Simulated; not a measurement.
How long does CCSD(T) take for Mg5S4?

Mg5S4 has 9 atoms, and is taken here as neutral and with spin multiplicity 1. A run at the CCSD(T)/def2-SVP level (162 basis functions) needed 1.7 min, on 4 threads of an Arm Neoverse V2, building on an earlier run. Every run below took under five minutes.

Neighbour distances: Mg–S 2.41 to 2.46 Å, Mg–Mg 2.79 to 3.48 Å. Single points, run with an electronic-structure code. Settings: no search from other starts; started from an earlier run. Each one ran with 4 threads of an Arm Neoverse V2.

Method     Basis                      Energy (hartree)  Correlation energy (hartree)  HOMO–LUMO gap (eV)  Dipole (D)  Wall time  Notes
LDA        def2-TZVP (308 functions)  −2583.50798       –                             1.78                –           4.0 s
PBE-D4     def2-TZVP (308 functions)  −2592.39013       –                             1.83                1.41        8.0 s      also forces
r²SCAN-D4  def2-TZVP (308 functions)  −2593.45222       –                             2.11                –           17 s
B3LYP-D4   def2-TZVP (308 functions)  −2593.85082       –                             2.78                –           16 s
PBE0-D4    def2-TZVP (308 functions)  −2592.61408       –                             3.10                –           18 s
PBE-QIDH   def2-TZVP (308 functions)  −2592.08472       –                             –                   –           23 s       25 frozen orbitals
MP2        def2-TZVP (308 functions)  −2590.33656       −1.66480                      –                   –           14 s       25 frozen orbitals
CCSD(T)    def2-SVP (162 functions)   −2588.54754       −0.76653                      –                   –           1.7 min    25 frozen orbitals

No ratio to PBE-D4/def2-TZVP is drawn for the higher levels, since the runs differ in settings.

The CCSD(T)/def2-SVP run was launched with:
    dft run in.yaml --threads 4 --pin off --events-out ev --progress --plain --max-ram 4787MiB

Each time is the wall time of a single run on a host shared with other jobs, which makes it rough. The program was a development build of December 2026, and later builds may differ in speed. Results belong to these settings; their convergence is not shown here.
